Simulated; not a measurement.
FeF2: results and run times by method

FeF2 has 3 atoms, and is taken here as neutral and with spin multiplicity 3, which need not be its ground state. A run at the RPA@PBE/def2-TZVP level (107 basis functions) finished in 6.0 s, on 4 threads of an AMD EPYC 7R43 (Zen 3), building on an earlier run.

Neighbour distances: Fe–F 1.73 Å. Single points, computed with an electronic-structure code. Settings: def2-TZVP (107 functions); unrestricted; started from an earlier run. Hardware for each run: 4 threads of an AMD EPYC 7R43 (Zen 3).

Method        Energy (hartree)  Correlation energy (hartree)  Wall time  Notes
LDA           −1459.80764       –                             2.0 s      no search from other starts
PBE-D4        −1463.12001       –                             3.9 s      no search from other starts
r²SCAN-D4     −1463.44362       –                             6.0 s      no search from other starts
CAM-B3LYP-D4  −1463.56994       –                             9.5 s      no search from other starts
PBE0-D4       −1463.11980       –                             28 s
ωB97X-V       −1463.31492       –                             20 s       no search from other starts
B2PLYP        −1463.21979       –                             9.0 s      7 frozen orbitals; no search from other starts
MP2           −1462.36614       −0.93537                      2.4 s      7 frozen orbitals; no search from other starts
RPA@PBE       −1462.74949       −1.44636                      6.0 s      7 frozen orbitals; no search from other starts

No ratio to PBE-D4 is drawn for the higher levels, because of different settings or a start from an earlier run. ⟨S²⟩ of the unrestricted determinant reaches 3.01, against 2.00 for a pure spin state.

The RPA@PBE run was launched with:
    dft run in.yaml --threads 4 --pin off --events-out ev --progress --plain --max-ram 3916MiB

Each time is the wall time of a single run on a host shared with other jobs, which makes it rough. The program was a development build of December 2026, and later builds may differ in speed. Unless noted, its times include a search for a lower state from other starts. The results hold for the settings shown, and need not be converged.
